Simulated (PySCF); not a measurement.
# The cost of calculations on LaI2

LaI2 has 3 atoms, and is taken here with a charge of +1 and with spin multiplicity 1. A run at the ωB97X level (85 basis functions) took 6.5 s in PySCF, on 2 threads of an Intel Xeon Platinum 8488C (Sapphire Rapids), building on an earlier run. Every run below took under ten seconds.

Neighbour distances: La–I 2.86 Å. Single points with forces, run with PySCF 2.14.0. Settings: La lcecp-1-SVP with ECP46, I def2-SVP with ECP28 (85 functions); density fitting; started from an earlier run. Each run used 2 threads of an Intel Xeon Platinum 8488C (Sapphire Rapids).
- TPSS: 6.9 s; energy −626.67709 hartree, HOMO–LUMO gap 2.85 eV
- ωB97X: 6.5 s; energy −626.96641 hartree, HOMO–LUMO gap 8.17 eV

No ratio is drawn from the two times, because of a start from an earlier run.

The ωB97X run was launched with `OMP_NUM_THREADS=2 python run.py`.

Times are wall-clock times, each measured once on a shared host, where other jobs can slow it. Results belong to these settings; their convergence is not shown here.
